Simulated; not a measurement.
# How long does CCSD(T) take for CH4BO?

CH4BO (SMILES BO[CH2+]) has 7 atoms, and is taken here with a charge of +1 and with spin multiplicity 1. A run at the CCSD(T)/def2-TZVPP level (149 basis functions) took 16 s, on 2 threads of an Arm Neoverse V1.

Neighbour distances: C–O 1.23 Å, B–O 1.40 Å, C–H 1.09 Å, B–H 1.18 Å. Single points, run with an electronic-structure code. Settings: def2-TZVPP (149 functions). Each one ran with 2 threads of an Arm Neoverse V1.

| Method | Energy (hartree) | Correlation energy (hartree) | HOMO–LUMO gap (eV) | Wall time | Notes |
| --- | --- | --- | --- | --- | --- |
| PBE-D4 | −140.13007 | – | – | 1.6 s |  |
| r²SCAN-D4 | −140.22610 | – | – | 2.6 s |  |
| B3LYP-D4 | −140.32479 | – | – | 2.2 s |  |
| PBE0-D4 | −140.14032 | – | 6.69 | 2.4 s |  |
| ωB97M-V | −140.24827 | – | – | 5.5 s |  |
| CCSD(T) | −140.02314 | −0.51212 | – | 16 s | 3 frozen orbitals |

With matching settings and hardware, r²SCAN-D4 took about 1.6 times as long as PBE-D4, ωB97M-V about 3.5 times and CCSD(T) about 10 times. No ratio to PBE-D4 is drawn for PBE0-D4, because of possibly different loads on the hosts.

The CCSD(T) run was launched with `dft run in.yaml --threads 2 --pin off --events-out ev --progress --plain --max-ram 4352MiB`.

Times are wall-clock times, each measured once on a host shared with other jobs, which makes it rough. The times of the program are those of a development build of December 2026. Unless noted, its times include a search for a lower state from other starts. Results belong to these settings; their convergence is not shown here.
